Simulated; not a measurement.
# Timings for BH3OBrF: PBE and B3LYP

BH3OBrF has 7 atoms, and is taken here as neutral and with spin multiplicity 1. A geometry optimisation at the B3LYP/def2-SVP level (89 basis functions) finished in 64 s, on 2 threads of an Arm Neoverse V1. Every run below took under five minutes.

Neighbour distances at the start include: B–F 1.34 Å, B–O 1.34 Å, Br–H 1.50 Å, O–H 0.97 Å. No bond of normal length joins BH2OF and HBr, which come within 2.12 Å. Geometry optimisation, run with an electronic-structure code. Settings: def2-SVP (89 functions). B3LYP took 64 s on 2 threads of an Arm Neoverse V1. Result: energy −2775.55529 hartree, dipole 2.19 D.

Neighbour distances at the start include: B–F 1.33 Å, B–O 1.35 Å, Br–H 1.51 Å, O–H 0.97 Å. No bond of normal length joins BH2OF and HBr, which come within 1.86 Å. Geometry optimisation, computed with an electronic-structure code. Settings: def2-SVP (89 functions). PBE took 25 s on 2 threads of an Intel Xeon 6975P-C (Granite Rapids). Result: energy −2774.91071 hartree, dipole 2.99 D.

The B3LYP run was launched with `dft run input.yaml --threads 2 --pin off --max-ram 3072MiB --backend cpu --events-out ev --progress --plain --runs-dir out`.

Each time is the wall time of a single run on a host shared with other jobs, which makes it rough. The program was a development build of December 2026, and later builds may differ in speed. Unless noted, its times include a search for a lower state from other starts. Results belong to these settings; their convergence is not shown here.
